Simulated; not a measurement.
# The cost of calculations on C3H5B

C3H5B (SMILES BC#CC) has 9 atoms, and is taken here as neutral and with spin multiplicity 1. A run at the CCSD(T)/def2-TZVPP level (194 basis functions) needed 16 s, on 2 threads of an AMD EPYC 9R45 (Zen 5). Every run below took under a minute.

Neighbour distances: C–C 1.21 to 1.44 Å, B–C 1.49 Å, C–H 1.09 Å, B–H 1.20 Å. Single points, computed with an electronic-structure code. Each run used 2 threads of an AMD EPYC 9R45 (Zen 5).

| Method | Basis | Energy (hartree) | Correlation energy (hartree) | HOMO–LUMO gap (eV) | Dipole (D) | Wall time | Notes |
| --- | --- | --- | --- | --- | --- | --- | --- |
| BLYP-D4 | def2-TZVPP (194 functions) | −142.10167 | – | 3.38 | – | 0.85 s |  |
| revPBE-D4 | def2-TZVPP (194 functions) | −142.13064 | – | 3.39 | – | 0.80 s |  |
| B97M-V | def2-TZVPP (194 functions) | −142.17095 | – | 3.88 | – | 2.8 s |  |
| r²SCAN-D4 | def2-TZVPP (194 functions) | −142.06127 | – | 3.84 | 2.38 | 1.6 s | also forces |
| BHLYP-D4 | def2-TZVPP (194 functions) | −142.07607 | – | 7.58 | – | 0.90 s |  |
| HSE06-D4 | def2-TZVPP (194 functions) | −141.96084 | – | 4.68 | – | 0.95 s |  |
| PBE0-D4 | def2-TZVPP (194 functions) | −141.97013 | – | 5.46 | – | 0.90 s |  |
| PBE-QIDH | def2-TZVPP (194 functions) | −141.94177 | – | – | – | 1.8 s | 4 frozen orbitals |
| MP2 | def2-QZVPP (378 functions) | −141.80200 | −0.60704 | – | – | 6.0 s | 4 frozen orbitals |
| RPA@PBE | def2-TZVPP (194 functions) | −142.11817 | −0.96684 | – | – | 1.5 s | 4 frozen orbitals |
| CCSD(T) | def2-TZVPP (194 functions) | −141.81972 | −0.63097 | – | – | 16 s | 4 frozen orbitals |

At the same numerical settings on the same kind of machine, PBE-QIDH/def2-TZVPP took about 0.63 times as long as B97M-V/def2-TZVPP, RPA@PBE/def2-TZVPP about 0.54 times and CCSD(T)/def2-TZVPP about 5.6 times. A ratio under one can come from fewer iterations or a quieter host. No ratio to B97M-V/def2-TZVPP is drawn for the other higher levels, because of different settings or a very short run.

The CCSD(T)/def2-TZVPP run was launched with `dft run in.yaml --threads 2 --pin off --events-out ev --progress --plain --max-ram 4352MiB`.

Each time is the wall time of a single run on a host shared with other jobs, which makes it rough. The times of the program are those of a development build of December 2026. Unless noted, its times include a search for a lower state from other starts. Results belong to these settings; their convergence is not shown here.
